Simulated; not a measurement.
# Timings for Pb2S3: PBE, CCSD(T) and more

Pb2S3 has 5 atoms, and is taken here as neutral and with spin multiplicity 1. A run at the CCSD(T)/def2-TZVP level (211 basis functions) finished in 2.7 min, on 4 threads of an Arm Neoverse V2, building on an earlier run. Every run below took under five minutes.

Neighbour distances: Pb–S 2.54 to 2.57 Å, S–S 2.07 Å. Single points, run with an electronic-structure code. Settings: def2-TZVP (211 functions); no search from other starts; core potential; started from an earlier run. Each run used 4 threads of an Arm Neoverse V2.

| Method | Energy (hartree) | Correlation energy (hartree) | HOMO–LUMO gap (eV) | Dipole (D) | Wall time | Notes |
| --- | --- | --- | --- | --- | --- | --- |
| PBE-D4 | −1580.11564 | – | 2.13 | 1.64 | 2.9 s | also forces |
| revPBE-D4 | −1580.50892 | – | 2.14 | – | 2.2 s |  |
| r²SCAN-D4 | −1580.64205 | – | 2.36 | – | 6.5 s |  |
| B3LYP-D4 | −1580.73777 | – | 3.19 | – | 4.4 s |  |
| PBE0-D4 | −1580.12900 | – | 3.57 | – | 5.5 s |  |
| r²SCANh-D4 | −1580.58437 | – | 2.90 | – | 8.0 s |  |
| RPA@PBE | −1578.16970 | −1.81625 | – | – | 7.0 s | 23 frozen orbitals |
| CCSD(T) | −1577.76701 | −1.32322 | – | – | 2.7 min | 23 frozen orbitals |

No ratio to PBE-D4 is drawn for the higher levels, since the runs differ in settings.

The CCSD(T) run was launched with `dft run in.yaml --threads 4 --pin off --events-out ev --progress --plain --max-ram 4787MiB`.

Times are wall-clock times, each measured once on a shared host, where other jobs can slow it. The times of the program are those of a development build of December 2026. Results belong to these settings; their convergence is not shown here.
